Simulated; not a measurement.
# C3H8GeN2Si: results and run times by method

C3H8GeN2Si has 15 atoms, and is taken here as neutral and with spin multiplicity 1. A run at the CCSD(T)/def2-SVP level (160 basis functions) took 49 s, on 4 threads of an Arm Neoverse V1. Every run below took under a minute.

Neighbour distances include: Ge–Si 2.69 Å, Ge–N 1.85 Å, Ge–C 1.95 to 1.99 Å, Si–N 1.75 Å. Single points, run with an electronic-structure code. Hardware for each run: 4 threads of an Arm Neoverse V1.
- MP2 (def2-TZVPP, 357 functions; 19 frozen orbitals): 13 s; energy −2592.85259 hartree, correlation energy −1.26320 hartree
- CCSD(T) (def2-SVP, 160 functions; 19 frozen orbitals): 49 s; energy −2592.09399 hartree, correlation energy −1.13719 hartree

No ratio is drawn from the two times, since the runs differ in settings.

Another geometry was used too. Neighbour distances include: Ge–Si 2.74 Å, Ge–N 1.84 Å, Ge–C 1.94 to 2.00 Å, Si–N 1.73 Å. Single point, run with an electronic-structure code. Settings: def2-SVP (160 functions); no search from other starts. r²SCAN-D4 took 2.5 s on 4 threads of an Arm Neoverse V1. Result: energy −2594.45307 hartree.

The CCSD(T)/def2-SVP run was launched with `dft run input.yaml --threads 4 --pin off --max-ram 7830MiB --events-out events.jsonl --progress --plain --runs-dir runs`.

Each time is the wall time of a single run on a host shared with other jobs, which makes it rough. The program was a development build of December 2026, and later builds may differ in speed. Unless noted, its times include a search for a lower state from other starts. The results hold for the settings shown, and need not be converged.
